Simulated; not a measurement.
The cost of calculations on C3H8AlK

C3H8AlK has 13 atoms, and is taken here as neutral and with spin multiplicity 1. A run at the r²SCAN-D4/def2-SVP level (124 basis functions) took 5.1 s, on 2 threads of an Arm Neoverse N1.

Neighbour distances include: K–Al 3.08 Å, K–C 2.90 to 3.36 Å, Al–C 1.97 to 2.03 Å, C–C 1.52 to 1.60 Å. Single points, computed with an electronic-structure code. Each run used 2 threads of an Arm Neoverse N1.

Method     Basis                     Energy (hartree)  Wall time  Notes
r²SCAN-D4  def2-SVP (124 functions)  −961.07557        5.1 s      no search from other starts
HF         STO-3G (45 functions)     −948.89547        0.38 s

No ratio is drawn from the two times, since the runs differ in settings.

The r²SCAN-D4/def2-SVP run was launched with:
    dft run input.yaml --threads 2 --pin off --max-ram 4350MiB --events-out events.jsonl --progress --plain --runs-dir runs

Each time is the wall time of a single run on a shared host, where other jobs can slow it. The program was a development build of December 2026, and later builds may differ in speed. Unless noted, its times include a search for a lower state from other starts. Results belong to these settings; their convergence is not shown here.
